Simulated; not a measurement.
# Timings for CH3AlClGe: r²SCAN, CCSD(T) and more

CH3AlClGe has 7 atoms, and is taken here with a charge of +1 and with spin multiplicity 1. A run at the CCSD(T)/def2-SVP level (97 basis functions) needed 9.6 s, on 1 thread of an Intel Xeon Platinum 8259CL (Cascade Lake). Every run below took under a minute.

Neighbour distances include: Ge–Cl 2.55 Å, Ge–C 1.98 Å, Al–Cl 2.25 Å, Al–C 1.95 Å. Single points, computed with an electronic-structure code. Hardware for each run: 1 thread of an Intel Xeon Platinum 8259CL (Cascade Lake).
- PBE0 (def2-TZVPD, 207 functions; also forces): 16 s; energy −2818.78886 hartree, HOMO–LUMO gap 4.42 eV
- MP2 (def2-TZVPP, 205 functions; 20 frozen orbitals): 10 s; energy −2816.88538 hartree, correlation energy −0.63980 hartree
- CCSD(T) (def2-SVP, 97 functions; 20 frozen orbitals): 9.6 s; energy −2816.26942 hartree, correlation energy −0.57363 hartree

No ratio to PBE0/def2-TZVPD is drawn for MP2/def2-TZVPP or CCSD(T)/def2-SVP, since the runs differ in settings.

Another geometry was used too. Neighbour distances include: Ge–Cl 2.34 Å, Ge–C 2.07 Å, Al–Cl 2.19 Å, Al–C 2.00 Å. Single point, computed with an electronic-structure code. Settings: def2-SVP (97 functions); no search from other starts. r²SCAN-D4 took 3.3 s on 1 thread of an Intel Xeon Platinum 8259CL (Cascade Lake). Result: energy −2818.72071 hartree, HOMO–LUMO gap 2.57 eV.

The CCSD(T)/def2-SVP run was launched with `dft run input.yaml --threads 1 --pin off --max-ram 2610MiB --events-out events.jsonl --progress --plain --runs-dir runs`.

Each time is the wall time of a single run on a host shared with other jobs, which makes it rough. The program was a development build of December 2026, and later builds may differ in speed. Unless noted, its times include a search for a lower state from other starts. The results hold for the settings shown, and need not be converged.
